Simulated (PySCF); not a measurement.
# What BP86 and PBE0 cost for C7H11F

C7H11F (SMILES C=C1CCC(F)CC1) has 19 atoms, and is taken here as neutral and with spin multiplicity 1. An NMR calculation at the PBE0/pcSseg-1 level (191 basis functions) took 31 s in PySCF, on 1 thread of an Arm Neoverse V2. Every run below took under a minute.

Neighbour distances: C–F 1.39 Å, C–C 1.32 to 1.53 Å, C–H 1.08 to 1.10 Å. NMR calculations, computed with PySCF 2.14.0 (with in-house routines). Settings: pcSseg-1 (191 functions); density fitting. Hardware for each run: 1 thread of an Arm Neoverse V2.

| Method | Mean C shielding (ppm) | Mean H shielding (ppm) | HOMO–LUMO gap (eV) | Wall time | Notes |
| --- | --- | --- | --- | --- | --- |
| BP86 | 107.0 | 28.81 | 5.50 | 34 s |  |
| PBE0 | 113.1 | 28.87 | 7.61 | 31 s | also field gradients and fields on a grid |

No cost ratio is given, since the runs differ in settings.

Each time is the wall time of a single run on a host shared with other jobs, which makes it rough. Results belong to these settings; their convergence is not shown here.
